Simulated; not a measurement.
The cost of calculations on GaAl5

GaAl5 has 6 atoms, and is taken here as neutral and with spin multiplicity 1. A run at the CCSD(T)/def2-TZVPP level (258 basis functions) finished in 7.4 min, on 4 threads of an Arm Neoverse V2, building on an earlier run. Every run below took under ten minutes.

Neighbour distances: Ga–Al 2.50 to 2.59 Å, Al–Al 2.52 to 2.84 Å. Single points, computed with an electronic-structure code. Settings: no search from other starts. Each run used 4 threads of an Arm Neoverse V2.

Method     Basis                       Energy (hartree)  Correlation energy (hartree)  HOMO–LUMO gap (eV)  Wall time  Notes
PBE-D4     def2-TZVP (233 functions)   −3136.10458       –                             0.70                3.3 s      started from an earlier run
r²SCAN-D4  def2-TZVP (233 functions)   −3136.88629       –                             0.83                8.5 s      started from an earlier run
HF         6-31G (92 functions)        −3132.27034       –                             5.14                0.85 s
B3LYP-D4   6-31G (92 functions)        −3136.66983       –                             1.65                2.0 s
LC-ωPBE    def2-TZVP (233 functions)   −3136.24657       –                             5.31                6.0 s      started from an earlier run
ωB97X-V    def2-TZVP (233 functions)   −3136.57757       –                             5.14                17 s       started from an earlier run
B2PLYP     def2-TZVP (233 functions)   −3136.07391       –                             –                   11 s       34 frozen orbitals; started from an earlier run
MP2        def2-TZVP (233 functions)   −3133.40466       −0.64621                      –                   8.0 s      34 frozen orbitals; started from an earlier run
RPA@PBE    def2-TZVP (233 functions)   −3133.68446       −1.00162                      –                   7.0 s      34 frozen orbitals; started from an earlier run
CCSD(T)    def2-TZVPP (258 functions)  −3133.44960       −0.69093                      –                   7.4 min    34 frozen orbitals; started from an earlier run

No ratio to PBE-D4/def2-TZVP is drawn for the higher levels, because of different settings or a start from an earlier run.

The CCSD(T)/def2-TZVPP run was launched with:
    dft run in.yaml --threads 4 --pin off --events-out ev --progress --plain --max-ram 4787MiB

Each time is the wall time of a single run on a host shared with other jobs, which makes it rough. The times of the program are those of a development build of December 2026. Results belong to these settings; their convergence is not shown here.
